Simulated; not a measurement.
C2H4BClO: results and run times by method

C2H4BClO has 9 atoms, and is taken here as neutral and with spin multiplicity 1. A run at the CCSD(T)/def2-TZVPP level (222 basis functions) took 2.3 min, on 2 threads of an Arm Neoverse V1. Every run below took under five minutes.

Neighbour distances include: B–Cl 1.74 Å, C–O 1.46 Å, B–O 1.36 Å, C–C 1.53 Å. Single points, computed with an electronic-structure code. Hardware for each run: 2 threads of an Arm Neoverse V1.

Method     Basis                       Energy (hartree)  Correlation energy (hartree)  HOMO–LUMO gap (eV)  Dipole (D)  Wall time  Notes
LDA        def2-TZVPP (222 functions)  −636.01332        –                             6.09                –           1.6 s
revPBE-D4  def2-TZVPP (222 functions)  −638.92597        –                             6.25                –           2.7 s
B97M-V     def2-TZVPP (222 functions)  −638.91834        –                             7.05                –           14 s
r²SCAN-D4  def2-TZVPP (222 functions)  −638.91395        –                             6.86                2.46        7.0 s      also forces
BHLYP-D4   def2-TZVPP (222 functions)  −638.95227        –                             11.05               –           4.3 s
HSE06-D4   def2-TZVPP (222 functions)  −638.67133        –                             7.83                –           4.2 s
PBE0-D4    def2-TZVPP (222 functions)  −638.68910        –                             8.62                –           4.0 s
B2PLYP     def2-TZVPP (222 functions)  −638.76795        –                             –                   –           7.0 s      9 frozen orbitals
MP2        def2-QZVPP (418 functions)  −638.19736        −0.91583                      –                   –           27 s       9 frozen orbitals
RPA@PBE    def2-TZVPP (222 functions)  −638.58034        −1.37274                      –                   –           9.0 s      9 frozen orbitals
CCSD(T)    def2-TZVPP (222 functions)  −638.18640        −0.92557                      –                   –           2.3 min    9 frozen orbitals

With matching settings and hardware, B2PLYP/def2-TZVPP took about 4.2 times as long as LDA/def2-TZVPP, RPA@PBE/def2-TZVPP about 5.5 times and CCSD(T)/def2-TZVPP about 82 times. No ratio to LDA/def2-TZVPP is drawn for r²SCAN-D4/def2-TZVPP or MP2/def2-QZVPP, since the runs differ in settings.

The CCSD(T)/def2-TZVPP run was launched with:
    dft run in.yaml --threads 2 --pin off --events-out ev --progress --plain --max-ram 4352MiB

Each time is the wall time of a single run on a host shared with other jobs, which makes it rough. The program was a development build of December 2026, and later builds may differ in speed. Unless noted, its times include a search for a lower state from other starts. Results belong to these settings; their convergence is not shown here.
